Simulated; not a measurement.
# TiCl2F2: results and run times by method

TiCl2F2 (SMILES [F][Ti]([F])([Cl])[Cl]) has 5 atoms, and is taken here as neutral and with spin multiplicity 1. A run at the CCSD(T)/def2-TZVPP level (210 basis functions) needed 96 s, on 4 threads of an AMD EPYC 7B13 (Zen 3). Every run below took under five minutes.

Neighbour distances: Ti–Cl 2.17 Å, Ti–F 1.73 Å. Single points, computed with an electronic-structure code. Each run used 4 threads of an AMD EPYC 7B13 (Zen 3).

| Method | Basis | Energy (hartree) | Correlation energy (hartree) | HOMO–LUMO gap (eV) | Dipole (D) | Wall time | Notes |
| --- | --- | --- | --- | --- | --- | --- | --- |
| BLYP-D4 | def2-TZVPP (210 functions) | −1970.01074 | – | 3.99 | – | 1.7 s |  |
| revPBE-D4 | def2-TZVPP (210 functions) | −1969.65613 | – | 4.07 | – | 1.7 s |  |
| B97M-V | def2-TZVPP (210 functions) | −1969.45012 | – | 4.51 | – | 5.5 s |  |
| r²SCAN-D4 | def2-TZVPP (210 functions) | −1969.81450 | – | 4.43 | 0.19 | 3.7 s | also forces |
| HF | def2-SVPD (134 functions) | −1966.00526 | – | – | – | 0.90 s |  |
| HSE06-D4 | def2-TZVPP (210 functions) | −1969.23999 | – | 5.51 | – | 3.0 s |  |
| PBE0-D4 | def2-TZVPP (210 functions) | −1969.27134 | – | 6.29 | – | 2.5 s |  |
| r²SCAN0-D4 | def2-TZVPP (210 functions) | −1969.72982 | – | 6.57 | – | 4.6 s |  |
| PBE-QIDH | def2-TZVPP (210 functions) | −1968.96009 | – | – | – | 4.4 s | 17 frozen orbitals |
| MP2 | def2-QZVPP (347 functions) | −1968.15063 | −1.43082 | – | – | 10 s | 17 frozen orbitals |
| RPA@PBE | def2-TZVPP (210 functions) | −1968.56640 | −2.02457 | – | – | 4.9 s | 17 frozen orbitals |
| CCSD(T) | def2-TZVPP (210 functions) | −1968.06126 | −1.39169 | – | – | 96 s | 17 frozen orbitals |

At the same numerical settings on the same kind of machine, PBE-QIDH/def2-TZVPP took about 2.6 times as long as BLYP-D4/def2-TZVPP, RPA@PBE/def2-TZVPP about 2.8 times and CCSD(T)/def2-TZVPP about 56 times. No ratio to BLYP-D4/def2-TZVPP is drawn for r²SCAN-D4/def2-TZVPP or MP2/def2-QZVPP, since the runs differ in settings.

The CCSD(T)/def2-TZVPP run was launched with `dft run in.yaml --threads 4 --pin off --events-out ev --progress --plain --max-ram 10444MiB`.

Times are wall-clock times, each measured once on a host shared with other jobs, which makes it rough. The program was a development build of December 2026, and later builds may differ in speed. Unless noted, its times include a search for a lower state from other starts. Results belong to these settings; their convergence is not shown here.
